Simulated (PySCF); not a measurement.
# What ωB97X-D and PBE0 cost for C7H13P

C7H13P (SMILES CCP1CC=C(C)C1) has 21 atoms, and is taken here as neutral and with spin multiplicity 1. An NMR calculation at the PBE0/pcSseg-1 level (208 basis functions) finished in 42 s in PySCF, on 1 thread of an Arm Neoverse V2. Every run below took under a minute.

Neighbour distances: C–P 1.86 to 1.88 Å, C–C 1.34 to 1.52 Å, C–H 1.10 to 1.11 Å. NMR calculations, computed with PySCF 2.14.0 (with in-house routines). Settings: pcSseg-1 (208 functions); density fitting. Hardware for each run: 1 thread of an Arm Neoverse V2.
- PBE0 (continuum solvent, chloroform; also field gradients): 42 s; mean C shielding 125.5 ppm, mean H shielding 29.26 ppm, HOMO–LUMO gap 7.11 eV
- ωB97X-D: 50 s; mean C shielding 125.6 ppm, mean H shielding 29.50 ppm, HOMO–LUMO gap 10.61 eV

No cost ratio is given, since the runs differ in settings.

Each time is the wall time of a single run on a shared host, where other jobs can slow it. Results belong to these settings; their convergence is not shown here.
